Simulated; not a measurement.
# What PBE and CCSD(T) cost for C2H7BOS

C2H7BOS has 12 atoms, and is taken here as neutral and with spin multiplicity 1. A run at the CCSD(T)/def2-TZVPP level (264 basis functions) finished in 3.3 min, on 4 threads of an Arm Neoverse V1. Every run below took under five minutes.

Neighbour distances include: B–S 1.98 Å, C–O 1.32 Å, C–C 1.48 Å, B–C 1.55 Å. Single points, computed with an electronic-structure code. Hardware for each run: 4 threads of an Arm Neoverse V1.

| Method | Basis | Energy (hartree) | Correlation energy (hartree) | HOMO–LUMO gap (eV) | Dipole (D) | Wall time | Notes |
| --- | --- | --- | --- | --- | --- | --- | --- |
| PBE-D4 | def2-TZVPP (264 functions) | −578.37389 | – | 3.76 | 2.02 | 2.8 s | also forces |
| r²SCAN-D4 | def2-TZVPP (264 functions) | −578.64046 | – | 4.22 | 2.10 | 5.5 s | also forces |
| PBE0-D4 | def2-TZVPP (264 functions) | −578.42158 | – | 5.87 | – | 3.5 s |  |
| ωB97M-V | def2-TZVPP (264 functions) | −578.65861 | – | 10.04 | 2.21 | 12 s | also forces |
| ωB97X-V | def2-TZVPP (264 functions) | −578.64985 | – | 10.28 | – | 8.5 s |  |
| B2PLYP | def2-TZVPP (264 functions) | −578.48388 | – | – | – | 6.5 s | 9 frozen orbitals |
| MP2 | def2-QZVPP (508 functions) | −577.91155 | −0.94094 | – | – | 39 s | 9 frozen orbitals |
| CCSD(T) | def2-TZVPP (264 functions) | −577.91726 | −0.96620 | – | – | 3.3 min | 9 frozen orbitals |

At the same numerical settings on the same kind of machine, r²SCAN-D4/def2-TZVPP took about 2.0 times as long as PBE-D4/def2-TZVPP, and ωB97M-V/def2-TZVPP about 4.3 times. No ratio to PBE-D4/def2-TZVPP is drawn for the other higher levels, since the runs differ in settings.

The CCSD(T)/def2-TZVPP run was launched with `dft run in.yaml --threads 4 --pin off --events-out ev --progress --plain --max-ram 10444MiB`.

Times are wall-clock times, each measured once on a shared host, where other jobs can slow it. The program was a development build of December 2026, and later builds may differ in speed. Unless noted, its times include a search for a lower state from other starts. Results belong to these settings; their convergence is not shown here.
